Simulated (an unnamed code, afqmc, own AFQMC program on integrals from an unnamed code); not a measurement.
# How long does CCSD(T) take for C2H6BS?

C2H6BS (SMILES CC[B]S) has 10 atoms, and is taken here as neutral and with spin multiplicity 2. A run at the CCSD(T)/def2-TZVPP level (219 basis functions) took 7.4 min in the unnamed code, on 4 threads of an AMD EPYC 7571. Every run below took under ten minutes.

Neighbour distances include: B–S 1.75 Å, C–C 1.53 Å, B–C 1.55 Å, S–H 1.36 Å. Single points, run with the unnamed code. Settings: unrestricted. Each run used 4 threads of an AMD EPYC 7571.

| Method | Basis | Energy (hartree) | Correlation energy (hartree) | Dipole (D) | Wall time | Notes |
| --- | --- | --- | --- | --- | --- | --- |
| BLYP-D4 | def2-TZVPP (219 functions) | −502.82388 | – | – | 6.5 s |  |
| revPBE-D4 | def2-TZVPP (219 functions) | −502.79474 | – | – | 6.0 s |  |
| B97M-V | def2-TZVPP (219 functions) | −502.78798 | – | – | 22 s |  |
| r²SCAN-D4 | def2-TZVPP (219 functions) | −502.78386 | – | 1.71 | 13 s | also forces |
| HSE06-D4 | def2-TZVPP (219 functions) | −502.59154 | – | – | 9.0 s |  |
| PBE0-D4 | def2-TZVPP (219 functions) | −502.60641 | – | – | 9.5 s |  |
| ωB97X-V | def2-TZVPP (219 functions) | −502.78130 | – | – | 23 s |  |
| PBE-QIDH | def2-TZVPP (219 functions) | −502.49692 | – | – | 13 s | 8 frozen orbitals |
| MP2 | def2-QZVPP (421 functions) | −502.12987 | −0.64620 | – | 63 s | 8 frozen orbitals |
| RPA@PBE | def2-TZVPP (219 functions) | −502.48216 | −1.05740 | – | 14 s | 8 frozen orbitals |
| CCSD(T) | def2-TZVPP (219 functions) | −502.15041 | −0.68266 | – | 7.4 min | 8 frozen orbitals |

No ratio to BLYP-D4/def2-TZVPP is drawn for the higher levels, because of different settings or searches for a lower state.

Another geometry was used too. Neighbour distances include: B–S 1.77 Å, C–C 1.53 Å, B–C 1.56 Å, S–H 1.35 Å. Single points, computed with the unnamed code. Settings: unrestricted. Hardware for each run: one NVIDIA H100 GPU and 1 thread of an AMD EPYC 7R13 (Zen 3).

| Method | Basis | Energy (hartree) | Correlation energy (hartree) | Wall time | Notes |
| --- | --- | --- | --- | --- | --- |
| PBE | def2-TZVP (166 functions) | −502.54377 | – | 9.0 s |  |
| r²SCAN | def2-TZVP (166 functions) | −502.77988 | – | 11 s |  |
| PBE0 | def2-TZVP (166 functions) | −502.59903 | – | 7.5 s |  |
| B2PLYP | def2-TZVP (166 functions) | −502.63234 | – | 8.0 s | 8 frozen orbitals |
| CCSD(T) | def2-TZVPP (219 functions) | −502.15125 | −0.68280 | 7.5 s | 8 frozen orbitals |

No ratio to PBE/def2-TZVP is drawn for the higher levels, because of different settings or searches for a lower state.

The geometry is the same as just above. Single point, computed with afqmc (an in-house AFQMC program). Settings: def2-SVP (90 functions); unrestricted; 23 correlated electrons; integrals made beforehand. AFQMC/CISD (phaseless, with the CISD trial state; statistical error 0.25 millihartree) result: energy −501.77596 hartree.

The CCSD(T)/def2-TZVPP (CPU) run was launched with `dft run in.yaml --threads 4 --pin off --events-out ev --progress --plain --max-ram 10444MiB`.

Times are wall-clock times, each measured once on a host shared with other jobs, which makes it rough. Other jobs may have used the GPU too. The unnamed code was a development build of December 2026, and later builds may differ in speed. Unless noted, its times include a search for a lower state from other starts. Results belong to these settings; their convergence is not shown here.
